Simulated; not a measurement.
# C4H8CuN2O4: results and run times by method

C4H8CuN2O4 has 19 atoms, and is taken here with a charge of −1 and with spin multiplicity 1. A run at the PBE0-D4/def2-TZVP level (403 basis functions) finished in 2.2 s, on one NVIDIA H100 GPU and 2 threads of an AMD EPYC 7R13 (Zen 3), building on an earlier run.

Neighbour distances include: Cu–O 1.86 to 2.15 Å, Cu–N 1.94 Å, C–O 1.22 to 1.31 Å, C–N 1.45 to 1.48 Å. Single points, computed with an electronic-structure code. Settings: def2-TZVP (403 functions); no search from other starts; density fitting; started from an earlier run. Each run used one NVIDIA H100 GPU and 2 threads of an AMD EPYC 7R13 (Zen 3).

| Method | Energy (hartree) | HOMO–LUMO gap (eV) | Wall time |
| --- | --- | --- | --- |
| PBE-D4 | −2207.69405 | 1.95 | 2.2 s |
| PBE0-D4 | −2207.68319 | 4.12 | 2.2 s |

No cost ratio is given, because of a start from an earlier run. The highest filled level lies above zero in at least one run, where the extra charge is then held only by the finite basis.

The PBE0-D4 run was launched with `dft run in.yaml --threads 2 --pin off --events-out ev --progress --plain --max-ram 22528MiB --backend cuda --devices 0, --max-vram 18GiB`.

Times are wall-clock times, each measured once on a shared host, where other jobs can slow it. Other jobs may have used the GPU too. The times of the program are those of a development build of December 2026. The results hold for the settings shown, and need not be converged.
